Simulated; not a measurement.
# How long does PBE0 take for C2H8N2O2W?

C2H8N2O2W has 15 atoms, and is taken here with a charge of +1 and with spin multiplicity 2. A run at the PBE0-D4/def2-TZVP level (274 basis functions) finished in 17 s, on 4 threads of an Arm Neoverse V2. Every run below took under a minute.

Neighbour distances include: W–O 1.90 Å, W–N 1.77 Å, C–O 1.40 Å, N–H 1.02 Å. Single points, run with an electronic-structure code. Settings: def2-TZVP (274 functions); unrestricted; no search from other starts; core potential. Each run used 4 threads of an Arm Neoverse V2.

| Method | Energy (hartree) | Wall time | Notes |
| --- | --- | --- | --- |
| PBE-D4 | −407.69257 | 7.5 s | started from an earlier run |
| PBE0-D4 | −407.61355 | 17 s |  |
| r²SCANh-D4 | −407.82376 | 21 s | started from an earlier run |

No ratio to PBE-D4 is drawn for PBE0-D4 or r²SCANh-D4, because of different settings or a start from an earlier run.

The PBE0-D4 run was launched with `dft run in.yaml --threads 4 --pin off --events-out ev --progress --plain --max-ram 8704MiB`.

Times are wall-clock times, each measured once on a host shared with other jobs, which makes it rough. The times of the program are those of a development build of December 2026. The results hold for the settings shown, and need not be converged.
